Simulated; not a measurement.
The cost of calculations on CH3AlBrGa

CH3AlBrGa has 7 atoms, and is taken here as neutral and with spin multiplicity 3, which need not be its ground state. A run at the r²SCAN-D4/def2-SVP level (111 basis functions) finished in 3.9 s, on 2 threads of an Intel Xeon at 2.7 GHz. Every run below took under a minute.

Neighbour distances include: Ga–Br 2.72 Å, Al–Br 2.48 Å, Ga–Al 2.67 Å, Al–C 1.95 Å. Single points, computed with an electronic-structure code. Settings: unrestricted. Each run used 2 threads of an Intel Xeon at 2.7 GHz.

Method     Basis                     Energy (hartree)  Wall time  Notes
r²SCAN-D4  def2-SVP (111 functions)  −4780.59993       3.9 s      no search from other starts
HF         STO-3G (53 functions)     −4723.78406       25 s

No cost ratio is given, since the runs differ in settings. ⟨S²⟩ of the unrestricted determinant reaches 2.53, against 2.00 for a pure spin state.

The r²SCAN-D4/def2-SVP run was launched with:
    dft run input.yaml --threads 2 --pin off --max-ram 4350MiB --events-out events.jsonl --progress --plain --runs-dir runs

Each time is the wall time of a single run on a shared host, where other jobs can slow it. The program was a development build of December 2026, and later builds may differ in speed. Unless noted, its times include a search for a lower state from other starts. Results belong to these settings; their convergence is not shown here.
